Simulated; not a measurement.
# How long does CCSDT(Q) take for MoN?

MoN has 2 atoms, and is taken here with a charge of +1 and with spin multiplicity 1. A run at the CCSDT(Q)/def2-TZVPP level (87 basis functions) needed 17 s, on one NVIDIA H100 GPU and 2 threads of an AMD EPYC 7R13 (Zen 3).

Neighbour distances: Mo–N 1.58 Å. Single points, computed with an electronic-structure code. Settings: core potential.

| Method | Basis | Energy (hartree) | Correlation energy (hartree) | Wall time | Hardware | Notes |
| --- | --- | --- | --- | --- | --- | --- |
| PBE | def2-TZVPP (87 functions) | −122.58937 | – | 13 s | 1 thread, AMD EPYC 7R13 (Zen 3) | unrestricted |
| r²SCAN | def2-TZVPP (87 functions) | −122.62577 | – | 22 s | 1 thread, AMD EPYC 7R13 (Zen 3) | unrestricted |
| HF | def2-TZVPP (87 functions) | −121.68575 | – | 8.5 s | 1 thread, AMD EPYC 7R13 (Zen 3) | unrestricted |
| B3LYP | def2-TZVPP (87 functions) | −122.64046 | – | 6.5 s | 1 thread, AMD EPYC 7R13 (Zen 3) | unrestricted |
| PBE0 | def2-TZVPP (87 functions) | −122.54439 | – | 6.0 s | 1 thread, AMD EPYC 7R13 (Zen 3) | unrestricted |
| ωB97M-V | def2-TZVPP (87 functions) | −122.50990 | – | 23 s | 1 thread, AMD EPYC 7R13 (Zen 3) | unrestricted |
| B2PLYP | def2-TZVPP (87 functions) | −122.42946 | – | 9.0 s | 1 thread, AMD EPYC 7R13 (Zen 3) | 5 frozen orbitals; unrestricted |
| MP2 | def2-SVP (45 functions) | −121.90054 | −0.31026 | 3.4 s | 1 thread, Arm Neoverse V2 | 5 frozen orbitals; unrestricted; density fitting; also forces |
| RPA@PBE | def2-TZVPP (87 functions) | −122.21225 | −0.55412 | 15 s | 1 thread, AMD EPYC 7R13 (Zen 3) | 5 frozen orbitals; unrestricted |
| CCSD(T) | def2-TZVPP (87 functions) | −122.04997 | −0.39827 | 7.5 s | 1 thread, AMD EPYC 7R13 (Zen 3) | 5 frozen orbitals |
| CCSDT(Q) | def2-TZVPP (87 functions) | −122.05367 | −0.40197 | 17 s | 1 × NVIDIA H100 + 2 threads, AMD EPYC 7R13 (Zen 3) | 5 frozen orbitals |

No ratio to PBE/def2-TZVPP is drawn for the higher levels, because of different hardware or settings or searches for a lower state. ⟨S²⟩ of the unrestricted determinant reaches 1.35, against 0.00 for a pure spin state. CCSDT(Q)/def2-TZVPP lies 3.70 millihartree below CCSD(T)/def2-TZVPP.

The CCSDT(Q)/def2-TZVPP run was launched with `dft run in.yaml --threads 2 --pin off --events-out ev --progress --plain --max-ram 24576MiB --backend cuda --devices 0, --max-vram 18GiB`.

Times are wall-clock times, each measured once on a shared host, where other jobs can slow it. Other jobs may have used the GPU too. The program was a development build of December 2026, and later builds may differ in speed. Unless noted, its times include a search for a lower state from other starts. Results belong to these settings; their convergence is not shown here.
